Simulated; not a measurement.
# How long does CCSD(T) take for Si2H3S2?

Si2H3S2 (SMILES [S-][SiH]1[SiH2]S1) has 7 atoms, and is taken here with a charge of −1 and with spin multiplicity 1. A run at the CCSD(T)/def2-SVPD level (126 basis functions) needed 6.9 s, on 2 threads of an Intel Xeon Platinum 8488C (Sapphire Rapids). Every run below took under ten seconds.

Neighbour distances: Si–S 2.04 to 2.28 Å, Si–Si 2.31 Å, Si–H 1.51 to 1.52 Å. Single points, run with an electronic-structure code. Each run used 2 threads of an Intel Xeon Platinum 8488C (Sapphire Rapids).

| Method | Basis | Energy (hartree) | Correlation energy (hartree) | Wall time | Notes |
| --- | --- | --- | --- | --- | --- |
| MP2 | def2-TZVPPD (249 functions) | −1375.43278 | −0.60024 | 5.4 s | 20 frozen orbitals |
| CCSD(T) | def2-SVPD (126 functions) | −1374.92286 | −0.55596 | 6.9 s | 20 frozen orbitals |

No ratio is drawn from the two times, since the runs differ in settings.

Another geometry was used too. Neighbour distances: Si–S 2.02 to 2.34 Å, Si–Si 2.26 Å, Si–H 1.46 to 1.47 Å. Single point, run with an electronic-structure code. Settings: def2-SVPD (126 functions); no search from other starts. r²SCAN-D4 took 1.6 s on 2 threads of an Intel Xeon Platinum 8488C (Sapphire Rapids). Result: energy −1376.79477 hartree, HOMO–LUMO gap 3.89 eV.

The CCSD(T)/def2-SVPD run was launched with `dft run input.yaml --threads 2 --pin off --max-ram 4350MiB --events-out events.jsonl --progress --plain --runs-dir runs`.

Times are wall-clock times, each measured once on a host shared with other jobs, which makes it rough. The times of the program are those of a development build of December 2026. Unless noted, its times include a search for a lower state from other starts. Results belong to these settings; their convergence is not shown here.
